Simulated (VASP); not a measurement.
# Mg6S6 at 2 levels of theory: results, times and hardware

The system is a supercell of composition Mg6S6. A run at the r²SCAN level (12 atoms, 9×9×2 k mesh) finished in 12 min in VASP, with 1 MPI rank on an Intel Xeon (Emerald Rapids).

Cell: 12 atoms, edges of 3.996, 3.996 and 19.578 Å, angles of 90°, 90° and 120°, 22.56 Å³ per atom. Single point with forces, stress and fields on a grid, run with VASP 6.6.1. Settings: plane waves to 520 eV with PAW (Mg, S); a 9×9×2 k mesh; no spin polarisation. PBEsol took 2.0 min with 1 MPI rank on an Intel Xeon Platinum 8559C (Emerald Rapids). Result: gap 3.32 eV, pressure −0.1 GPa.

Another structure of this composition: 12 atoms, edges of 4.005, 4.005 and 19.620 Å, angles of 90°, 90° and 120°, 22.71 Å³ per atom. Single point with forces, stress and fields on a grid, computed with VASP 6.6.1. Settings: plane waves to 580 eV with PAW (Mg, S); a 9×9×2 k mesh; no spin polarisation. r²SCAN took 12 min with 1 MPI rank on an Intel Xeon (Emerald Rapids). Result: gap 4.12 eV, pressure −0.3 GPa.

The time of r²SCAN includes a first step with PBE, which took 3.0 min.

Each step of the r²SCAN run was launched with `mpirun -np 1 vasp_std > vasp.out`.

Each time is the wall time of a single run on a shared host, where other jobs can slow it. Gaps lie between the cell's highest filled and lowest empty level on the k mesh. Results belong to these settings; their convergence is not shown here.
